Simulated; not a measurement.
# The cost of calculations on Ga15P17

The system is a supercell of composition Ga15P17 with a charge of +1 per cell. A run at the HSE06 level (32 atoms, 1×1×1 shifted k mesh) needed 78 s, on 8 threads of an Intel Xeon Platinum 8559C (Emerald Rapids), building on an earlier run. Every run below took under five minutes.

Cell: 32 atoms, edges of 9.442 Å, angles of 109.5°, 20.25 Å³ per atom. Single points with forces, computed with an electronic-structure code. Settings: a 1×1×1 shifted k mesh; spin-polarised; total moment held. Hardware for each run: 8 threads of an Intel Xeon Platinum 8559C (Emerald Rapids).
- LDA (plane waves to 420 eV with PAW (an earlier set)): 6.7 s; gap 0.13 eV, largest force 0.089 eV/Å, net moment 1.00 μB
- PBE (plane waves to 550 eV with PAW (an earlier set)): 11 s; gap 0.20 eV, largest force 0.026 eV/Å, net moment 1.00 μB
- r²SCAN (plane waves to 500 eV with PAW (an earlier set)): 14 s; gap 0.36 eV, largest force 0.112 eV/Å, net moment 1.00 μB
- HSE06 (plane waves to 420 eV with PAW (an earlier set); started from an earlier run; also populations, field gradients and analysis of states): 78 s; largest force 0.018 eV/Å

No ratio to PBE is drawn for r²SCAN or HSE06, since the runs differ in settings. At one k point in this cell, the results of HSE06 may be off.

The HSE06 run was launched with `dft run input.yaml --threads 8 --pin off --max-ram 19783MiB --backend cpu --events-out ev --progress --plain --runs-dir out`.

Times are wall-clock times, each measured once on a shared host, where other jobs can slow it. The program was a development build of December 2026, and later builds may differ in speed. With spin, its times can include a search for a lower state. Gaps lie between the cell's highest filled and lowest empty level on the k mesh. The 1×1×1 mesh is coarse, and a denser one would cost more. The results hold for the settings shown, and need not be converged.
